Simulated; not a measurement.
# C8H21NSn at 3 levels of theory: results, times and hardware

C8H21NSn has 31 atoms, and is taken here with a charge of +1 and with spin multiplicity 2. A run at the PBE0-D4/def2-TZVP level (455 basis functions) needed 76 s, on 4 threads of an Intel Xeon at 2.5 GHz. Every run below took under five minutes.

Neighbour distances include: Sn–N 2.07 Å, Sn–C 2.17 to 2.18 Å, C–N 1.44 Å, C–C 1.53 Å. Single points, run with an electronic-structure code. Settings: def2-TZVP (455 functions); unrestricted; no search from other starts; core potential. Each one ran with 4 threads of an Intel Xeon at 2.5 GHz.

| Method | Energy (hartree) | Wall time | Notes |
| --- | --- | --- | --- |
| PBE-D4 | −585.90203 | 34 s | started from an earlier run |
| PBE0-D4 | −585.96867 | 76 s |  |

No ratio is drawn from the two times, since the runs differ in settings.

The starting geometry is the same as above. Geometry optimisation, computed with an electronic-structure code. Settings: def2-SVP (257 functions); unrestricted; no search from other starts; core potential. r²SCAN-D4 took 3.5 min on 4 threads of an Intel Xeon at 2.5 GHz. Result: energy −585.85157 hartree.

The PBE0-D4/def2-TZVP run was launched with `dft run in.yaml --threads 4 --pin off --events-out ev --progress --plain --max-ram 6963MiB`.

Each time is the wall time of a single run on a host shared with other jobs, which makes it rough. The program was a development build of December 2026, and later builds may differ in speed. The results hold for the settings shown, and need not be converged.
